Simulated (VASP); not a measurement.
# InBiO4: results and run times by method

The system is a crystal of composition InBiO4. A run at the r²SCAN level (6 atoms, 6×6×10 k mesh) took 2.2 min in VASP, with 4 MPI ranks on an Intel Xeon 6975P-C (Granite Rapids). Every run below took under ten minutes.

Cell: 6 atoms, space group Cmmm, edges of 4.977, 4.977 and 3.393 Å, angles of 90°, 90° and 92.3°, 14.00 Å³ per atom. Single points with forces and stress, computed with VASP 6.6.1. Settings: plane waves to 520 eV with PAW (Bi_d, In_d, O).
- PBE+SOC (5×5×8 mesh; noncollinear spin; also bands on a path and populations): 7.1 min with 8 MPI ranks on an Intel Xeon Platinum 8488C (Sapphire Rapids); pressure −0.1 GPa, largest force 0.002 eV/Å
- PBEsol (6×6×10 mesh; no spin polarisation): 3.7 min with 2 MPI ranks on an Intel Xeon Platinum 8259CL (Cascade Lake); gap 0.07 eV, pressure −5.2 GPa, largest force 0.084 eV/Å
- r²SCAN (6×6×10 mesh; no spin polarisation): 2.2 min with 4 MPI ranks on an Intel Xeon 6975P-C (Granite Rapids); gap 0.07 eV, pressure −6.0 GPa, largest force 0.166 eV/Å

No ratio to PBE+SOC is drawn for r²SCAN, since the runs differ in hardware and settings.

The r²SCAN run was launched with `mpirun -np 4 vasp_std > vasp.out`.

Each time is the wall time of a single run on a shared host, where other jobs can slow it. Gaps are read on the k mesh, which can miss the band edges. Results belong to these settings; their convergence is not shown here.
